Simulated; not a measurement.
# TiBr2F2 at 2 levels of theory: results, times and hardware

TiBr2F2 (SMILES [F][Ti]([F])([Br])[Br]) has 5 atoms, and is taken here as neutral and with spin multiplicity 3, which need not be its ground state. A run at the PBE0/def2-TZVPD level (242 basis functions) finished in 1.9 min, on 2 threads of an Arm Neoverse V2. Every run below took under five minutes.

Neighbour distances: Ti–Br 2.32 Å, Ti–F 1.72 Å. Single point, computed with an electronic-structure code. Settings: def2-TZVPD (242 functions); unrestricted. PBE0 took 1.9 min on 2 threads of an Arm Neoverse V2. Result: energy −6196.72231 hartree.

Another geometry was used too. Neighbour distances: Ti–Br 2.33 Å, Ti–F 1.69 Å. Single point, run with an electronic-structure code. Settings: def2-SVP (123 functions); unrestricted; no search from other starts. r²SCAN-D4 took 7.5 s on 2 threads of an Arm Neoverse V2. Result: energy −6196.62013 hartree.

The PBE0/def2-TZVPD run was launched with `dft run input.yaml --threads 2 --pin off --max-ram 5220MiB --events-out events.jsonl --progress --plain --runs-dir runs`.

Times are wall-clock times, each measured once on a host shared with other jobs, which makes it rough. The times of the program are those of a development build of December 2026. Unless noted, its times include a search for a lower state from other starts. Results belong to these settings; their convergence is not shown here.
